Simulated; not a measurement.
# Si2NHF: results and run times by method

Si2NHF (SMILES N#[Si][SiH]F) has 5 atoms, and is taken here as neutral and with spin multiplicity 2. A run at the r²SCAN-D4/def2-SVP level (69 basis functions) finished in 7.5 s, on 1 thread of an AMD EPYC (Zen 3). Every run below took under ten seconds.

Neighbour distances: Si–Si 2.24 Å, Si–F 1.64 Å, Si–N 1.57 Å, Si–H 1.47 Å. Single points, computed with an electronic-structure code. Settings: unrestricted. Hardware for each run: 1 thread of an AMD EPYC (Zen 3).
- r²SCAN-D4 (def2-SVP, 69 functions; no search from other starts): 7.5 s; energy −733.64256 hartree
- HF (STO-3G, 29 functions): 4.2 s; energy −723.42647 hartree

No ratio is drawn from the two times, since the runs differ in settings. ⟨S²⟩ of the unrestricted determinant reaches 1.91, against 0.75 for a pure spin state.

The r²SCAN-D4/def2-SVP run was launched with `dft run input.yaml --threads 1 --pin off --max-ram 2610MiB --events-out events.jsonl --progress --plain --runs-dir runs`.

Times are wall-clock times, each measured once on a shared host, where other jobs can slow it. The times of the program are those of a development build of December 2026. Unless noted, its times include a search for a lower state from other starts. The results hold for the settings shown, and need not be converged.
